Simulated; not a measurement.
# Timings for C2H6BrGa: PBE, PBE0 and more

C2H6BrGa has 10 atoms, and is taken here with a charge of −1 and with spin multiplicity 2. A run at the PBE0-D4/def2-TZVPD level (239 basis functions) finished in 28 s, on 4 threads of an Arm Neoverse V2, building on an earlier run. Every run below took under a minute.

Neighbour distances: Ga–Br 2.32 Å, Ga–C 1.96 Å, C–H 1.10 Å. Single points, computed with an electronic-structure code. Settings: def2-TZVPD (239 functions); unrestricted; no search from other starts; started from an earlier run. Hardware for each run: 4 threads of an Arm Neoverse V2.

| Method | Energy (hartree) | Wall time |
| --- | --- | --- |
| PBE-D4 | −4578.13218 | 11 s |
| r²SCAN-D4 | −4578.84498 | 34 s |
| PBE0-D4 | −4578.27374 | 28 s |

No ratio to PBE-D4 is drawn for r²SCAN-D4 or PBE0-D4, because of a start from an earlier run. The highest filled level lies above zero in at least one run, where the extra charge is then held only by the finite basis.

The PBE0-D4 run was launched with `dft run in.yaml --threads 4 --pin off --events-out ev --progress --plain --max-ram 3916MiB`.

Times are wall-clock times, each measured once on a shared host, where other jobs can slow it. The program was a development build of December 2026, and later builds may differ in speed. The results hold for the settings shown, and need not be converged.
